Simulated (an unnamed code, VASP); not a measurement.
# The cost of calculations on RbGdS2

The system is a crystal of composition RbGdS2.

Starting cell: 4 atoms, space group R-3m, edges of 7.915 Å, angles of 30.4°, 28.20 Å³ per atom. Relaxations of cell and atoms, computed with the unnamed code. Further output: populations. Settings: a 9×9×9 k mesh; spin-polarised.

| Method | Basis | Relaxed volume (Å³/atom) | Gap (eV) | Net moment (μB) | Wall time | Hardware | Notes |
| --- | --- | --- | --- | --- | --- | --- | --- |
| PBE+U | PAW, 420 eV | 28.42 | 2.09 | 7.00 | 25 s | 8 threads, Arm Neoverse V2 | U = 6 eV on Gd |
| PBEsol+U | PAW, 420 eV | 27.09 | 1.89 | 7.00 | 22 s | 8 threads, Arm Neoverse V2 | U = 6 eV on Gd |
| r²SCAN | PAW, 500 eV | 28.05 | 2.42 | 7.00 | 2.5 min | 8 threads, AMD EPYC 7R43 (Zen 3) | also fields on a grid |

No ratio to PBE+U is drawn for r²SCAN, since the runs differ in hardware and settings.

Another cell: 4 atoms, space group R-3m, edges of 4.110, 4.110 and 7.930 Å, angles of 105°, 105° and 60°, 27.68 Å³ per atom. Single point with forces, stress and populations, computed with VASP 6.6.1. Settings: plane waves to 520 eV with PAW (Gd, Rb_sv, S); a 2×2×2 k mesh; spin-polarised; PBE0. Result: gap 3.78 eV, pressure 1.0 GPa, largest force 0.267 eV/Å, net moment 7.00 μB.

Each step of the PBE0 run was launched with `mpirun -np 1 vasp_std > vasp.out`.

Each time is the wall time of a single run on a shared host, where other jobs can slow it. The times of the unnamed code are those of a development build of December 2026. Gaps are read on the k mesh, which can miss the band edges. The 2×2×2 mesh is coarse, and a denser one would cost more. Some runs may not have reached the lowest state. Results belong to these settings; their convergence is not shown here.
